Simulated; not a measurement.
Timings for B8H3: PBE, CCSD(T) and more

B8H3 has 11 atoms, and is taken here as neutral and with spin multiplicity 2. A run at the CCSD(T)/def2-SVP level (127 basis functions) needed 45 s, on 4 threads of an Arm Neoverse V1, building on an earlier run.

Neighbour distances: B–B 1.54 to 1.76 Å, B–H 1.19 to 1.20 Å. Single points, computed with an electronic-structure code. Settings: unrestricted; no search from other starts; started from an earlier run. Each one ran with 4 threads of an Arm Neoverse V1.

Method      Basis                      Energy (hartree)  Correlation energy (hartree)  Dipole (D)  Wall time  Notes
PBE-D4      def2-TZVP (266 functions)  −200.17807        –                             0.97        6.5 s      also forces
r²SCAN-D4   def2-TZVP (266 functions)  −200.36382        –                             –           12 s
PBE0-D4     def2-TZVP (266 functions)  −200.21038        –                             –           12 s
r²SCANh-D4  def2-TZVP (266 functions)  −200.35562        –                             –           16 s
B2PLYP      def2-TZVP (266 functions)  −200.26139        –                             –           12 s       8 frozen orbitals
CCSD(T)     def2-SVP (127 functions)   −199.57976        −0.74905                      –           45 s       8 frozen orbitals

No ratio to PBE-D4/def2-TZVP is drawn for the higher levels, since the runs differ in settings. ⟨S²⟩ of the unrestricted determinant reaches 0.90, against 0.75 for a pure spin state.

The CCSD(T)/def2-SVP run was launched with:
    dft run in.yaml --threads 4 --pin off --events-out ev --progress --plain --max-ram 4787MiB

Times are wall-clock times, each measured once on a host shared with other jobs, which makes it rough. The program was a development build of December 2026, and later builds may differ in speed. The results hold for the settings shown, and need not be converged.
